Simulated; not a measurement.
# How long does r²SCAN take for Rb2TiCl6?

The system is a crystal of composition Rb2TiCl6. A relaxation of cell and atoms at the r²SCAN+rVV10 level (9 atoms, 6×6×4 k mesh) took 96 s, on 4 threads of an Arm Neoverse V1. Every run below took under five minutes.

Starting cell: 9 atoms, space group P-31m, edges of 7.438, 7.438 and 5.987 Å, angles of 90°, 90° and 120°, 31.87 Å³ per atom. Relaxation of cell and atoms, computed with an electronic-structure code. Further output: fields on a grid. Settings: plane waves to 500 eV with PAW; a 6×6×4 k mesh; no spin polarisation. r²SCAN+rVV10 took 96 s on 4 threads of an Arm Neoverse V1. Result: relaxed volume 31.72 Å³/atom, gap 2.55 eV.

Starting cell: 9 atoms, space group P-31m, edges of 6.746, 6.746 and 6.330 Å, angles of 90°, 90° and 120°, 27.72 Å³ per atom. Relaxation of cell and atoms, run with an electronic-structure code. Settings: plane waves to 420 eV with PAW; a 6×6×4 k mesh; no spin polarisation. PBEsol took 55 s on 4 threads of an Arm Neoverse V1. Result: relaxed volume 31.87 Å³/atom, gap 2.28 eV.

The r²SCAN+rVV10 run was launched with `dft run input.yaml --threads 4 --pin off --max-ram 4608MiB --backend cpu --events-out ev --progress --plain --runs-dir out`.

Each time is the wall time of a single run on a shared host, where other jobs can slow it. The program was a development build of December 2026, and later builds may differ in speed. Gaps are read on the k mesh, which can miss the band edges. The results hold for the settings shown, and need not be converged.
